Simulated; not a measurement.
# ScZn47HO48 at 5 levels of theory: results, times and hardware

The system is a supercell of composition ScZn47HO48 with a charge of +1 per cell. A run at the HSE06 level (97 atoms, 1×1×1 shifted k mesh) needed 2.0 min, on one NVIDIA GB300 GPU and 8 threads of an Arm Neoverse V2. Every run below took under five minutes.

Cell: 97 atoms, edges of 9.690, 11.189 and 10.429 Å, angles of 90°, 11.66 Å³ per atom. Single points with forces, populations and analysis of states, run with an electronic-structure code. Settings: a 1×1×1 shifted k mesh; spin-polarised; symmetry off.
- LDA (plane waves to 420 eV with PAW): 11 s on one NVIDIA H100 GPU and 4 threads of an AMD EPYC 7R13 (Zen 3); gap 0.62 eV, largest force 0.034 eV/Å, net moment 1.00 μB
- PBE (plane waves to 420 eV with PAW): 12 s on one NVIDIA H100 GPU and 4 threads of an AMD EPYC 7R13 (Zen 3); gap 0.76 eV, largest force 0.065 eV/Å, net moment 1.00 μB
- r²SCAN (plane waves to 500 eV with PAW): 14 s on one NVIDIA GB300 GPU and 8 threads of an Arm Neoverse V2; gap 1.19 eV, largest force 0.082 eV/Å, net moment 1.00 μB
- HSE06 (plane waves to 420 eV with PAW): 2.0 min on one NVIDIA GB300 GPU and 8 threads of an Arm Neoverse V2; gap 2.22 eV, largest force 0.323 eV/Å, net moment 1.00 μB
- PBE0 (plane waves to 420 eV with PAW): 2.7 min on one NVIDIA H100 GPU and 4 threads of an AMD EPYC 7R13 (Zen 3); gap 2.97 eV, largest force 0.338 eV/Å, net moment 1.00 μB

No ratio to PBE is drawn for r²SCAN, HSE06 or PBE0, because of different hardware or settings or searches for a lower state. The gap is 1.46 eV wider with HSE06 than with PBE.

The HSE06 run was launched with `dft run in.yaml --threads 8 --pin off --max-ram 118750MiB --runs-dir r --events-out ev --progress --plain --backend cuda --devices 0,`.

Each time is the wall time of a single run on a host shared with other jobs, which makes it rough. Other jobs may have used the GPU too. The program was a development build of December 2026, and later builds may differ in speed. With spin, its times can include a search for a lower state. Gaps lie between the cell's highest filled and lowest empty level on the k mesh. Results belong to these settings; their convergence is not shown here.
